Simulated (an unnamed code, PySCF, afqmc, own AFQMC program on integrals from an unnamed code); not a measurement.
# C4H3ClS at 18 levels of theory: results, times and hardware

C4H3ClS (SMILES Clc1ccsc1) has 9 atoms, and is taken here as neutral and with spin multiplicity 1. A run at the CCSD(T)/def2-TZVPP level (250 basis functions) needed 76 s in the unnamed code, on 4 threads of an Intel Xeon Platinum 8581C (Emerald Rapids).

Neighbour distances: C–Cl 1.72 Å, C–S 1.70 Å, C–C 1.36 to 1.42 Å, C–H 1.08 Å. Single points, run with the unnamed code. Each one ran with 4 threads of an Intel Xeon Platinum 8581C (Emerald Rapids).

| Method | Basis | Energy (hartree) | Correlation energy (hartree) | HOMO–LUMO gap (eV) | Dipole (D) | Wall time | Notes |
| --- | --- | --- | --- | --- | --- | --- | --- |
| LDA | def2-TZVPP (250 functions) | −1008.43439 | – | 4.29 | – | 0.95 s |  |
| revPBE-D4 | def2-TZVPP (250 functions) | −1012.53216 | – | 4.34 | – | 1.4 s |  |
| B97M-V | def2-TZVPP (250 functions) | −1012.48298 | – | 4.72 | – | 5.0 s |  |
| r²SCAN-D4 | def2-TZVPP (250 functions) | −1012.55112 | – | 4.65 | 1.27 | 3.0 s | also forces |
| HSE06-D4 | def2-TZVPP (250 functions) | −1012.20590 | – | 5.47 | – | 2.6 s |  |
| LC-ωPBE | def2-TZVPP (250 functions) | −1012.33420 | – | 10.90 | – | 2.0 s |  |
| PBE0-D4 | def2-TZVPP (250 functions) | −1012.22993 | – | 6.24 | – | 2.7 s |  |
| PBE-QIDH | def2-TZVPP (250 functions) | −1012.02440 | – | – | – | 4.1 s | 14 frozen orbitals |
| MP2 | def2-QZVPP (458 functions) | −1011.40596 | −1.06980 | – | – | 17 s | 14 frozen orbitals |
| RPA@PBE | def2-TZVPP (250 functions) | −1011.82227 | −1.57697 | – | – | 3.7 s | 14 frozen orbitals |
| CCSD(T) | def2-TZVPP (250 functions) | −1011.38793 | −1.08203 | – | – | 76 s | 14 frozen orbitals |

On like hardware and at like settings, PBE-QIDH/def2-TZVPP took about 2.9 times as long as revPBE-D4/def2-TZVPP, RPA@PBE/def2-TZVPP about 2.7 times and CCSD(T)/def2-TZVPP about 54 times. No ratio to revPBE-D4/def2-TZVPP is drawn for r²SCAN-D4/def2-TZVPP or MP2/def2-QZVPP, since the runs differ in settings.

Another geometry was used too. Neighbour distances: C–Cl 1.72 Å, C–S 1.72 Å, C–C 1.37 to 1.43 Å, C–H 1.09 Å. Single points, run with the unnamed code. Each one ran with one NVIDIA H100 GPU and 1 thread of an AMD EPYC 7R13 (Zen 3).

| Method | Basis | Energy (hartree) | Correlation energy (hartree) | Wall time | Notes |
| --- | --- | --- | --- | --- | --- |
| PBE | def2-TZVP (216 functions) | −1012.14124 | – | 3.2 s | unrestricted |
| r²SCAN | def2-TZVP (216 functions) | −1012.54699 | – | 4.3 s | unrestricted |
| PBE0 | def2-TZVP (216 functions) | −1012.21900 | – | 6.5 s | unrestricted |
| B2PLYP | def2-TZVP (216 functions) | −1012.29575 | – | 8.0 s | 14 frozen orbitals; unrestricted |
| CCSD(T) | def2-TZVPP (250 functions) | −1011.38826 | −1.08371 | 4.0 s | 14 frozen orbitals |

No ratio to PBE/def2-TZVP is drawn for the higher levels, because of different settings or searches for a lower state.

The geometry is the same as just above. Single point, computed with afqmc (an in-house AFQMC program). Settings: def2-SVP (107 functions); 32 correlated electrons; integrals made beforehand. AFQMC/CISD (phaseless, with the CISD trial state; statistical error 0.80 millihartree) on one NVIDIA H100 GPU and 2 threads of an AMD EPYC 7R13 (Zen 3): energy −1010.69640 hartree.

Another geometry was used too. Neighbour distances: C–Cl 1.72 Å, C–S 1.72 Å, C–C 1.37 to 1.42 Å, C–H 1.09 Å. NMR calculations, computed with PySCF 2.14.0 (with in-house routines). Settings: pcSseg-2 (272 functions); density fitting. Each run used 1 thread of an Arm Neoverse V1.

| Method | Mean C shielding (ppm) | Mean H shielding (ppm) | HOMO–LUMO gap (eV) |
| --- | --- | --- | --- |
| KT2 | 57.0 | 24.18 | 4.30 |
| B3LYP | 41.8 | 24.26 | 5.75 |

The CCSD(T)/def2-TZVPP (CPU) run was launched with `dft run in.yaml --threads 4 --pin off --events-out ev --progress --plain --max-ram 10444MiB`.

Times are wall-clock times, each measured once on a host shared with other jobs, which makes it rough. Other jobs may have used the GPU too. The unnamed code was a development build of December 2026, and later builds may differ in speed. Unless noted, its times include a search for a lower state from other starts. Results belong to these settings; their convergence is not shown here.
